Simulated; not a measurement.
# Timings for BSi2H6: HF and r²SCAN

BSi2H6 (SMILES [BH3-][Si][SiH3]) has 9 atoms, and is taken here with a charge of −1 and with spin multiplicity 3, which need not be its ground state. A run at the r²SCAN-D4/def2-SVPD level (116 basis functions) needed 1.7 s, on 2 threads of an Intel Xeon 6975P-C (Granite Rapids). Every run below took under ten seconds.

Neighbour distances: Si–Si 2.24 Å, B–Si 2.01 Å, Si–H 1.50 to 1.51 Å, B–H 1.21 to 1.22 Å. Single points, run with an electronic-structure code. Settings: unrestricted. Hardware for each run: 2 threads of an Intel Xeon 6975P-C (Granite Rapids).
- r²SCAN-D4 (def2-SVPD, 116 functions; no search from other starts): 1.7 s; energy −607.13029 hartree
- HF (STO-3G, 29 functions): 0.10 s; energy −598.87018 hartree

No ratio is drawn from the two times, since the runs differ in settings. The highest filled level lies above zero in at least one run, where the extra charge is then held only by the finite basis.

The r²SCAN-D4/def2-SVPD run was launched with `dft run input.yaml --threads 2 --pin off --max-ram 4350MiB --events-out events.jsonl --progress --plain --runs-dir runs`.

Times are wall-clock times, each measured once on a host shared with other jobs, which makes it rough. The times of the program are those of a development build of December 2026. Unless noted, its times include a search for a lower state from other starts. Results belong to these settings; their convergence is not shown here.
